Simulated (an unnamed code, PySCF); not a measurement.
# C2H4 at 14 levels of theory: results, times and hardware

C2H4 has 6 atoms, and is taken here with a charge of −1 and with spin multiplicity 2. A run at the CCSD(T)/def2-TZVPP level (118 basis functions) needed 8.1 s in the unnamed code, on 1 thread of an AMD EPYC 9R45 (Zen 5).

Neighbour distances: C–C 1.46 Å, C–H 1.11 Å. Single points, computed with the unnamed code. Settings: def2-TZVPP (118 functions); unrestricted. Each run used 1 thread of an AMD EPYC 9R45 (Zen 5).

| Method | Energy (hartree) | Correlation energy (hartree) | Wall time | Notes |
| --- | --- | --- | --- | --- |
| PBE | −78.42929 | – | 0.72 s |  |
| SVWN5 | −77.78533 | – | 0.40 s |  |
| r²SCAN | −78.49000 | – | 1.2 s |  |
| HF | −77.96208 | – | 0.28 s |  |
| B3LYP | −78.55152 | – | 0.76 s |  |
| PBE0-D4 | −78.44091 | – | 0.80 s |  |
| ωB97M-V | −78.48856 | – | 2.3 s |  |
| B2PLYP | −78.46084 | – | 1.3 s | 2 frozen orbitals |
| MP2 | −78.31637 | −0.35428 | 0.48 s | 2 frozen orbitals |
| RPA@PBE | −78.55326 | −0.60969 | 1.5 s | 2 frozen orbitals |
| CCSD(T) | −78.35657 | −0.39448 | 8.1 s | 2 frozen orbitals |

No ratio to PBE is drawn for the higher levels, because of different settings or searches for a lower state. MP2 gives 90 % of the correlation energy of CCSD(T).

Another geometry was used too. Neighbour distances: C–C 1.32 Å, C–H 1.08 Å. Single point, computed with the unnamed code. Settings: 6-31G* (38 functions); unrestricted. CCSDT (2 frozen orbitals) took 19 s on 1 thread of an Arm Neoverse V1. Result: energy −78.17146 hartree, correlation energy −0.28739 hartree.

Another geometry was used too. Neighbour distances: C–C 1.33 Å, C–H 1.09 Å. Single points, run with PySCF 2.14.0 (with in-house routines). Settings: ma-def2-TZVP (94 functions); unrestricted.

| Method | Energy (hartree) | Correlation energy (hartree) | Notes |
| --- | --- | --- | --- |
| PBE | −78.46239 | – | density fitting |
| r²SCAN-D3(BJ) | −78.51818 | – | density fitting |
| HF | −78.00481 | – | density fitting |
| PBE0-D3(BJ) | −78.47185 | – | density fitting |
| MP2 | −78.33775 | −0.33295 | 2 frozen orbitals |
| CCSD(T) | −78.37953 | −0.37473 | 2 frozen orbitals |

No ratio to PBE is drawn for the higher levels, because of different hardware or settings or a very short run. The highest filled level lies above zero in at least one run, where the extra charge is then held only by the finite basis. MP2 gives 89 % of the correlation energy of CCSD(T).

The CCSD(T)/def2-TZVPP run was launched with `dft run input.yaml --threads 1 --pin off --max-ram 3480MiB --events-out events.jsonl --progress --plain --runs-dir runs`.

Times are wall-clock times, each measured once on a host shared with other jobs, which makes it rough. The unnamed code was a development build of December 2026, and later builds may differ in speed. Unless noted, its times include a search for a lower state from other starts. The results hold for the settings shown, and need not be converged.
